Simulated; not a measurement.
# Timings for C2H3Br: HF and r²SCAN

C2H3Br has 6 atoms, and is taken here with a charge of −1 and with spin multiplicity 2. A run at the r²SCAN-D4/def2-SVPD level (105 basis functions) needed 3.0 s, on 2 threads of an Arm Neoverse V1. Every run below took under ten seconds.

Neighbour distances: C–C 1.31 Å, C–H 1.08 to 1.10 Å. No bond of normal length joins C2H3 and Br, which come within 2.67 Å. Single points, computed with an electronic-structure code. Settings: unrestricted. Hardware for each run: 2 threads of an Arm Neoverse V1.
- r²SCAN-D4 (def2-SVPD, 105 functions; no search from other starts): 3.0 s; energy −2651.72086 hartree
- HF (STO-3G, 31 functions): 0.14 s; energy −2620.97482 hartree

No cost ratio is given, since the runs differ in settings. ⟨S²⟩ of the unrestricted determinant reaches 1.05, against 0.75 for a pure spin state.

The r²SCAN-D4/def2-SVPD run was launched with `dft run input.yaml --threads 2 --pin off --max-ram 4350MiB --events-out events.jsonl --progress --plain --runs-dir runs`.

Times are wall-clock times, each measured once on a shared host, where other jobs can slow it. The times of the program are those of a development build of December 2026. Unless noted, its times include a search for a lower state from other starts. Results belong to these settings; their convergence is not shown here.
